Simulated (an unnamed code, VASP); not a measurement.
SnSb: results and run times by method

The system is a periodic cell of composition SnSb. A relaxation of cell and atoms at the B3LYP level (2 atoms, 4×4×4 k mesh) needed 78 s in the unnamed code, on 2 threads of an Intel Xeon at 2.7 GHz.

Starting cell: 2 atoms, edges of 4.354 Å, angles of 59.3°, 28.70 Å³ per atom. Relaxations of cell and atoms, computed with the unnamed code. Settings: no spin polarisation.

Method  Basis              k mesh  Relaxed volume (Å³/atom)  Gap (eV)  Wall time  Hardware                          Notes
LDA     all-electron LAPW  8×8×8   27.53                     none      19 s       1 thread, AMD EPYC 9R45 (Zen 5)
PBE     all-electron LAPW  8×8×8   29.66                     none      20 s       1 thread, AMD EPYC 9R45 (Zen 5)
HF      PAW, 420 eV        4×4×4   29.84                     –         96 s       2 threads, Arm Neoverse V1        also fields on a grid
B3LYP   PAW, 420 eV        4×4×4   30.24                     none      78 s       2 threads, Intel Xeon at 2.7 GHz
HSE06   PAW, 420 eV        4×4×4   28.29                     none      94 s       2 threads, Intel Xeon at 2.7 GHz
PBE0    PAW, 420 eV        4×4×4   28.23                     none      69 s       2 threads, Intel Xeon at 2.7 GHz

No ratio to PBE is drawn for B3LYP, HSE06 or PBE0, since the runs differ in hardware and settings.

The cell is the same as at the start above. Single points with forces and stress, run with VASP 6.6.1. Settings: no spin polarisation.

Method         Basis                           k mesh  Gap (eV)  Pressure (GPa)  Notes
PBE            PAW (Sb_d_GW, Sn_d_GW), 500 eV  4×4×4   none      1.2
r²SCAN-D3(BJ)  PAW (Sb, Sn_d), 440 eV          8×8×8   none      −0.7            also field gradients
r²SCAN50       PAW (Sb, Sn_d), 440 eV          4×4×4   none      −5.2

The starting cell is the same as above. Relaxations at fixed volume, run with the unnamed code. Settings: a 6×6×6 k mesh; no spin polarisation. Each one ran with 4 threads of an Arm Neoverse V2.

Method        Basis        Gap (eV)  Wall time
BLYP          PAW, 420 eV  none      1.9 s
r²SCAN+rVV10  PAW, 500 eV  none      6.3 s

No cost ratio is given, since the runs differ in settings.

The B3LYP run was launched with:
    dft run input.yaml --threads 2 --pin off --max-ram 5632MiB --backend cpu --events-out ev --progress --plain --runs-dir out

Each time is the wall time of a single run on a host shared with other jobs, which makes it rough. The times of the unnamed code are those of a development build of December 2026. The results hold for the settings shown, and need not be converged.
